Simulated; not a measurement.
# C14H14O: results and run times by method

C14H14O has 29 atoms, and is taken here with a charge of −1 and with spin multiplicity 2. A run at the PBE0-D4/def2-SVP level (280 basis functions) took 2.0 min, on 4 threads of an Intel Xeon at 2.5 GHz. Every run below took under five minutes.

Neighbour distances: C–O 1.36 to 1.42 Å, C–C 1.39 to 1.52 Å, C–H 1.09 to 1.11 Å. Single points, run with an electronic-structure code. Settings: no search from other starts. Each one ran with 4 threads of an Intel Xeon at 2.5 GHz.

| Method | Basis | Energy (hartree) | Wall time | Notes |
| --- | --- | --- | --- | --- |
| LDA | 6-31G* (238 functions) | −611.55383 | 33 s | restricted open-shell |
| PBE-D4 | def2-SVP (280 functions) | −615.91488 | 2.5 min | unrestricted; started from an earlier run |
| PBE0-D4 | def2-SVP (280 functions) | −615.96251 | 2.0 min | unrestricted |

No ratio to PBE-D4/def2-SVP is drawn for PBE0-D4/def2-SVP, since the runs differ in settings. The highest filled level lies above zero in at least one run, where the extra charge is then held only by the finite basis.

The PBE0-D4/def2-SVP run was launched with `dft run in.yaml --threads 4 --pin off --events-out ev --progress --plain --max-ram 6963MiB`.

Each time is the wall time of a single run on a host shared with other jobs, which makes it rough. The program was a development build of December 2026, and later builds may differ in speed. The results hold for the settings shown, and need not be converged.
